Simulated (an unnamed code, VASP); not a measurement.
# What HSE06 cost for Ba6Hf3Zr3O18

The system is an interface cell of composition Ba6Hf3Zr3O18. A run at the HSE06 level (30 atoms, 4×4×1 k mesh) finished in 5.1 min in the unnamed code, on 8 threads of an AMD EPYC (Zen 3).

Cell: 30 atoms, edges of 4.227, 4.227 and 25.244 Å, angles of 90°. Single points with fields on a grid, run with the unnamed code. Settings: no spin polarisation. Each run used 8 threads of an AMD EPYC (Zen 3).

| Method | Basis | k mesh | Gap (eV) | Largest force (eV/Å) | Wall time | Notes |
| --- | --- | --- | --- | --- | --- | --- |
| r²SCAN | PAW (an earlier set), 500 eV | 6×6×1 | 3.73 | 0.097 | 83 s | also forces |
| HSE06 | PAW (an earlier set), 420 eV | 4×4×1 | 4.69 | – | 5.1 min |  |

No cost ratio is given, since the runs differ in settings.

The cell is the same as above. Single point with forces and stress, run with VASP 6.6.1. Settings: plane waves to 520 eV with PAW (Ba_sv, Hf_pv, O, Zr_sv); a 6×6×1 k mesh; no spin polarisation. PBE result: gap 3.17 eV, largest force 0.177 eV/Å.

The HSE06 run was launched with `dft run input.yaml --threads 8 --pin off --max-ram 22528MiB --backend cpu --events-out ev --progress --plain --runs-dir out`.

Times are wall-clock times, each measured once on a host shared with other jobs, which makes it rough. The unnamed code was a development build of December 2026, and later builds may differ in speed. Gaps lie between the cell's highest filled and lowest empty level on the k mesh. Results belong to these settings; their convergence is not shown here.
